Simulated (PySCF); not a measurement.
# CH4F2GeS at 4 levels of theory: results, times and hardware

CH4F2GeS (SMILES C[S][GeH]([F])[F]) has 9 atoms, and is taken here as neutral and with spin multiplicity 1. A run at the MP2/pcseg-1 level (107 basis functions) finished in 40 s in PySCF, on 1 thread of an Intel Xeon at 2.7 GHz. Every run below took under ten minutes.

Neighbour distances include: Ge–S 2.18 Å, Ge–F 1.72 to 1.73 Å, C–S 1.82 Å, Ge–H 1.53 Å. Single points with forces, run with PySCF 2.14.0. Each one ran with 1 thread of an Intel Xeon at 2.7 GHz.
- r²SCAN (def2-TZVP, 202 functions): 5.6 min; energy −2715.47576 hartree, HOMO–LUMO gap 5.45 eV, dipole 3.42 D
- HF (def2-SVP, 112 functions): 17 s; energy −2711.48619 hartree, HOMO–LUMO gap 13.84 eV, dipole 3.82 D
- PBE0 (def2-SVP, 112 functions): 66 s; energy −2714.27397 hartree, HOMO–LUMO gap 7.35 eV, dipole 3.41 D
- MP2 (pcseg-1, 107 functions; 17 frozen orbitals): 40 s; energy −2712.43573 hartree, correlation energy −0.74932 hartree

On like hardware and at like settings, PBE0/def2-SVP took about 4.0 times as long as HF/def2-SVP. No ratio to HF/def2-SVP is drawn for MP2/pcseg-1, since the runs differ in settings.

The MP2/pcseg-1 run was launched with `OMP_NUM_THREADS=1 python calc.py`.

Times are wall-clock times, each measured once on a shared host, where other jobs can slow it. Results belong to these settings; their convergence is not shown here.
